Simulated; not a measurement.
# MgSi48C47 at 2 levels of theory: results, times and hardware

The system is a supercell of composition MgSi48C47. A run at the HSE06 level (96 atoms, 1×1×1 shifted k mesh) needed 78 s, on one NVIDIA H100 GPU and 2 threads of an AMD EPYC 7R13 (Zen 3). Every run below took under five minutes.

Cell: 96 atoms, edges of 9.234, 10.663 and 10.076 Å, angles of 90°, 10.33 Å³ per atom. Single point with forces, populations, fields on a grid and analysis of states, run with an electronic-structure code. Settings: plane waves to 420 eV with PAW; a 1×1×1 shifted k mesh; no spin polarisation; symmetry off. HSE06 took 78 s on one NVIDIA H100 GPU and 2 threads of an AMD EPYC 7R13 (Zen 3). Result: largest force 0.290 eV/Å.

At one k point in this cell, the results of HSE06 may be off.

Starting cell: 96 atoms, edges of 9.234, 10.663 and 10.076 Å, angles of 90°, 10.33 Å³ per atom. Its atoms' positions may differ from those above. Relaxation of the atoms, computed with an electronic-structure code. Further output: populations. Settings: plane waves to 420 eV with PAW; a 1×1×1 shifted k mesh; no spin polarisation; symmetry off. PBEsol took 61 s on one NVIDIA H100 GPU and 2 threads of an AMD EPYC 7R13 (Zen 3). Result: gap 0.71 eV.

The HSE06 run was launched with `dft run in.yaml --threads 2 --pin off --max-ram 30400MiB --runs-dir r --events-out ev --progress --plain --backend cuda --devices 0, --max-vram 18GiB`.

Times are wall-clock times, each measured once on a shared host, where other jobs can slow it. Other jobs may have used the GPU too. The program was a development build of December 2026, and later builds may differ in speed. Gaps lie between the cell's highest filled and lowest empty level on the k mesh. The results hold for the settings shown, and need not be converged.
